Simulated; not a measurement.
# The cost of calculations on CaO

The system is a crystal of composition CaO. A run at the r²SCAN level (8 atoms, 8×8×8 k mesh) needed 24 s, on 1 thread of an AMD EPYC 9R14 (Zen 4), building on an earlier run. Every run below took under a minute.

Cell: 8 atoms, space group I4/mcm, edges of 6.099 Å, angles of 98.8°, 98.8° and 134°, 18.79 Å³ per atom. Single points, run with an electronic-structure code. Settings: an 8×8×8 k mesh; no spin polarisation; started from an earlier run.

| Method | Basis | Gap (eV) | Wall time | Hardware | Notes |
| --- | --- | --- | --- | --- | --- |
| PBE | PAW, 420 eV | 2.37 | 21 s | 1 thread, Intel Xeon Platinum 8259CL (Cascade Lake) | also analysis of states |
| r²SCAN | PAW, 500 eV | 2.62 | 24 s | 1 thread, AMD EPYC 9R14 (Zen 4) | also bands on a path |

No ratio is drawn from the two times, since the runs differ in hardware and settings.

The r²SCAN run was launched with `dft run input.yaml --threads 1 --pin off --max-ram 2560MiB --backend cpu --events-out ev --progress --plain --runs-dir out`.

Times are wall-clock times, each measured once on a host shared with other jobs, which makes it rough. The program was a development build of December 2026, and later builds may differ in speed. Gaps are read on the k mesh, which can miss the band edges. Results belong to these settings; their convergence is not shown here.
